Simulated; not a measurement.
# Zn15CO16: results and run times by method

The system is a supercell of composition Zn15CO16 with a charge of +1 per cell. A run at the HSE06 level (32 atoms, 1×1×1 shifted k mesh) needed 72 s, on 8 threads of an Intel Xeon Platinum 8488C (Sapphire Rapids), building on an earlier run.

Cell: 32 atoms, edges of 6.560, 6.560 and 10.588 Å, angles of 90°, 90° and 120°, 12.33 Å³ per atom. Single points with forces, run with an electronic-structure code. Settings: a 1×1×1 shifted k mesh; spin-polarised; total moment held. Each one ran with 8 threads of an Intel Xeon Platinum 8488C (Sapphire Rapids).
- LDA (plane waves to 420 eV with PAW (an earlier set)): 4.7 s; gap 0.18 eV, largest force 0.469 eV/Å, net moment 1.00 μB
- PBE (plane waves to 550 eV with PAW (an earlier set)): 7.8 s; gap 0.30 eV, largest force 0.023 eV/Å, net moment 1.00 μB
- r²SCAN (plane waves to 500 eV with PAW (an earlier set)): 9.8 s; gap 0.48 eV, largest force 0.573 eV/Å, net moment 1.00 μB
- HSE06 (plane waves to 420 eV with PAW (an earlier set); started from an earlier run; also populations, field gradients and analysis of states): 72 s; gap 1.03 eV, largest force 1.180 eV/Å, net moment 1.00 μB

No ratio to PBE is drawn for r²SCAN or HSE06, since the runs differ in settings. From LDA to HSE06 the gap goes from 0.18 to 1.03 eV. At one k point in this cell, the results of HSE06 may be off.

The HSE06 run was launched with `dft run input.yaml --threads 8 --pin off --max-ram 18841MiB --backend cpu --events-out ev --progress --plain --runs-dir out`.

Times are wall-clock times, each measured once on a host shared with other jobs, which makes it rough. The times of the program are those of a development build of December 2026. With spin, its times can include a search for a lower state. Gaps lie between the cell's highest filled and lowest empty level on the k mesh. The 1×1×1 mesh is coarse, and a denser one would cost more. The results hold for the settings shown, and need not be converged.
